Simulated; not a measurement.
# The cost of calculations on Sc2Te3

The system is a crystal of composition Sc2Te3. A relaxation of cell and atoms at the r²SCAN+rVV10 level (10 atoms, 6×6×6 k mesh) needed 4.6 min, on 4 threads of an Arm Neoverse V1.

Starting cell: 10 atoms, space group I4/mmm, edges of 8.111 Å, angles of 130.6°, 130.6° and 72.5°, 30.07 Å³ per atom. Relaxation of cell and atoms, computed with an electronic-structure code. Further output: fields on a grid. Settings: plane waves to 500 eV with PAW; a 6×6×6 k mesh; no spin polarisation. r²SCAN+rVV10 took 4.6 min on 4 threads of an Arm Neoverse V1. Result: relaxed volume 31.25 Å³/atom, no gap.

Starting cell: 10 atoms, space group I4/mmm, edges of 8.867 Å, angles of 138.1°, 138.1° and 60.8°, 30.79 Å³ per atom. Relaxation of cell and atoms, run with an electronic-structure code. Settings: plane waves to 420 eV with PAW; a 6×6×6 k mesh; no spin polarisation. PBEsol took 3.3 min on 4 threads of an Arm Neoverse V1. Result: relaxed volume 30.07 Å³/atom, no gap.

The r²SCAN+rVV10 run was launched with `dft run input.yaml --threads 4 --pin off --max-ram 4608MiB --backend cpu --events-out ev --progress --plain --runs-dir out`.

Each time is the wall time of a single run on a host shared with other jobs, which makes it rough. The program was a development build of December 2026, and later builds may differ in speed. Results belong to these settings; their convergence is not shown here.
